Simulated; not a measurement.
# C18H12F3S at 3 levels of theory: results, times and hardware

C18H12F3S has 34 atoms, and is taken here as neutral and with spin multiplicity 2. A run at the PBE0-D4/def2-SVP level (372 basis functions) needed 83 s, on 8 threads of an Arm Neoverse V1. Every run below took under five minutes.

Neighbour distances: C–S 1.79 Å, C–F 1.33 Å, C–C 1.40 to 1.41 Å, C–H 1.10 Å. Single points, computed with an electronic-structure code. Settings: def2-SVP (372 functions); unrestricted; no search from other starts. Hardware for each run: 8 threads of an Arm Neoverse V1.

| Method | Energy (hartree) | Wall time | Notes |
| --- | --- | --- | --- |
| PBE-D4 | −1388.61863 | 44 s | started from an earlier run |
| PBE0-D4 | −1388.68857 | 83 s |  |
| ωB97M-V | −1389.50348 | 2.5 min | started from an earlier run |

No ratio to PBE-D4 is drawn for PBE0-D4 or ωB97M-V, because of different settings or a start from an earlier run.

The PBE0-D4 run was launched with `dft run in.yaml --threads 8 --pin off --events-out ev --progress --plain --max-ram 19148MiB`.

Each time is the wall time of a single run on a shared host, where other jobs can slow it. The program was a development build of December 2026, and later builds may differ in speed. The results hold for the settings shown, and need not be converged.
